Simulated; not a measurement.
HfSiH3: results and run times by method

HfSiH3 has 5 atoms, and is taken here as neutral and with spin multiplicity 8, which need not be its ground state. A run at the CCSD/def2-SVP level (65 basis functions) finished in 44 s, on 1 thread of an Intel Xeon at 2.8 GHz. Every run below took under five minutes.

Neighbour distances: Hf–Si 2.79 Å, Si–H 1.49 Å. Single points, run with an electronic-structure code. Settings: core potential.

Method   Basis                       Energy (hartree)  Correlation energy (hartree)  Dipole (D)  Wall time  Hardware                                            Notes
PBE      def2-TZVPP (140 functions)  −338.66704        –                             –           36 s       1 × NVIDIA H100 + 2 threads, AMD EPYC 7R13 (Zen 3)  unrestricted
r²SCAN   def2-TZVPP (140 functions)  −338.80189        –                             4.19        46 s       1 × NVIDIA H100 + 2 threads, AMD EPYC 7R13 (Zen 3)  unrestricted; also forces
HF       def2-TZVPP (140 functions)  −337.70819        –                             –           1.9 min    1 thread, AMD EPYC 7R13 (Zen 3)                     unrestricted
B3LYP    def2-TZVPP (140 functions)  −338.81737        –                             –           21 s       1 × NVIDIA H100 + 2 threads, AMD EPYC 7R13 (Zen 3)  unrestricted
PBE0     def2-SVP (65 functions)     −338.53337        –                             5.51        61 s       1 thread, Intel Xeon at 2.8 GHz                     unrestricted; also forces
ωB97X-V  def2-TZVPP (140 functions)  −338.66761        –                             –           48 s       1 × NVIDIA H100 + 2 threads, AMD EPYC 7R13 (Zen 3)  unrestricted
B2PLYP   def2-TZVPP (140 functions)  −338.46750        –                             –           44 s       1 × NVIDIA H100 + 2 threads, AMD EPYC 7R13 (Zen 3)  9 frozen orbitals; unrestricted
CCSD     def2-SVP (65 functions)     −337.71891        −0.15492                      –           44 s       1 thread, Intel Xeon at 2.8 GHz                     9 frozen orbitals; restricted open-shell

No ratio to PBE/def2-TZVPP is drawn for the higher levels, because of different hardware or settings or searches for a lower state. The T1 diagnostic reaches 0.064, so coupled cluster is less dependable here than usual. A busy host probably lengthened the runs of PBE/def2-TZVPP and B3LYP/def2-TZVPP.

The CCSD/def2-SVP run was launched with:
    dft run in.yaml --threads 1 --pin off --events-out ev --progress --plain --max-ram 2393MiB

Each time is the wall time of a single run on a host shared with other jobs, which makes it rough. Other jobs may have used the GPU too. The program was a development build of December 2026, and later builds may differ in speed. Unless noted, its times include a search for a lower state from other starts. The results hold for the settings shown, and need not be converged.
